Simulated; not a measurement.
# Timings for Al2H2Cl4: LDA, CCSD(T) and more

Al2H2Cl4 (SMILES [Cl][AlH-]1[Cl+][AlH-]([Cl])[Cl+]1) has 8 atoms, and is taken here as neutral and with spin multiplicity 1. A run at the CCSD(T)/def2-TZVPP level (280 basis functions) took 3.8 min, on 4 threads of an Arm Neoverse V2.

Neighbour distances: Al–Cl 2.09 to 2.28 Å, Al–H 1.56 Å. Single points, computed with an electronic-structure code. Hardware for each run: 4 threads of an Arm Neoverse V2.

| Method | Basis | Energy (hartree) | Correlation energy (hartree) | HOMO–LUMO gap (eV) | Dipole (D) | Wall time | Notes |
| --- | --- | --- | --- | --- | --- | --- | --- |
| LDA | def2-TZVPP (280 functions) | −2319.18462 | – | 6.02 | – | 1.7 s |  |
| revPBE-D4 | def2-TZVPP (280 functions) | −2326.81570 | – | 6.32 | – | 2.8 s |  |
| B97M-V | def2-TZVPP (280 functions) | −2326.66409 | – | 6.96 | – | 11 s |  |
| r²SCAN-D4 | def2-TZVPP (280 functions) | −2327.08260 | – | 6.97 | 1.73 | 7.5 s | also forces |
| BHLYP-D4 | def2-TZVPP (280 functions) | −2327.27357 | – | 10.47 | – | 6.5 s |  |
| HSE06-D4 | def2-TZVPP (280 functions) | −2326.37975 | – | 7.60 | – | 7.0 s |  |
| PBE0-D4 | def2-TZVPP (280 functions) | −2326.42313 | – | 8.37 | – | 6.0 s |  |
| PBE-QIDH | def2-TZVPP (280 functions) | −2325.91261 | – | – | – | 8.5 s | 30 frozen orbitals |
| MP2 | def2-QZVPP (480 functions) | −2324.46723 | −1.00928 | – | – | 24 s | 30 frozen orbitals |
| RPA@PBE | def2-TZVPP (280 functions) | −2324.85382 | −1.53629 | – | – | 6.5 s | 30 frozen orbitals |
| CCSD(T) | def2-TZVPP (280 functions) | −2324.42591 | −1.03340 | – | – | 3.8 min | 30 frozen orbitals |

On like hardware and at like settings, PBE-QIDH/def2-TZVPP took about 5.0 times as long as LDA/def2-TZVPP, RPA@PBE/def2-TZVPP about 3.8 times and CCSD(T)/def2-TZVPP about 130 times. No ratio to LDA/def2-TZVPP is drawn for r²SCAN-D4/def2-TZVPP or MP2/def2-QZVPP, since the runs differ in settings.

The CCSD(T)/def2-TZVPP run was launched with `dft run in.yaml --threads 4 --pin off --events-out ev --progress --plain --max-ram 10444MiB`.

Each time is the wall time of a single run on a shared host, where other jobs can slow it. The program was a development build of December 2026, and later builds may differ in speed. Unless noted, its times include a search for a lower state from other starts. The results hold for the settings shown, and need not be converged.
